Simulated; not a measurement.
# Li2Pd at 3 levels of theory: results, times and hardware

The system is a crystal of composition Li2Pd. A relaxation of cell and atoms at the r²SCAN level (3 atoms, 12×12×16 k mesh) needed 81 s, on 1 thread of an Arm Neoverse V1. Every run below took under five minutes.

Starting cell: 3 atoms, space group P6/mmm, edges of 4.227, 4.227 and 2.732 Å, angles of 90°, 90° and 120°, 14.09 Å³ per atom. Relaxations of cell and atoms, computed with an electronic-structure code. Settings: a 12×12×16 k mesh; no spin polarisation.
- PBE (plane waves to 520 eV with PAW): 35 s on 1 thread of an Arm Neoverse V1; relaxed volume 14.12 Å³/atom, no gap
- PBEsol (plane waves to 520 eV with PAW): 81 s on 1 thread of an Arm Neoverse N1; relaxed volume 13.56 Å³/atom, no gap
- r²SCAN (plane waves to 500 eV with PAW): 81 s on 1 thread of an Arm Neoverse V1; relaxed volume 13.82 Å³/atom, no gap

No ratio to PBE is drawn for r²SCAN, since the runs differ in settings.

The r²SCAN run was launched with `dft run input.yaml --threads 1 --pin off --max-ram 2560MiB --backend cpu --events-out ev --progress --plain --runs-dir out`.

Each time is the wall time of a single run on a host shared with other jobs, which makes it rough. The program was a development build of December 2026, and later builds may differ in speed. Results belong to these settings; their convergence is not shown here.
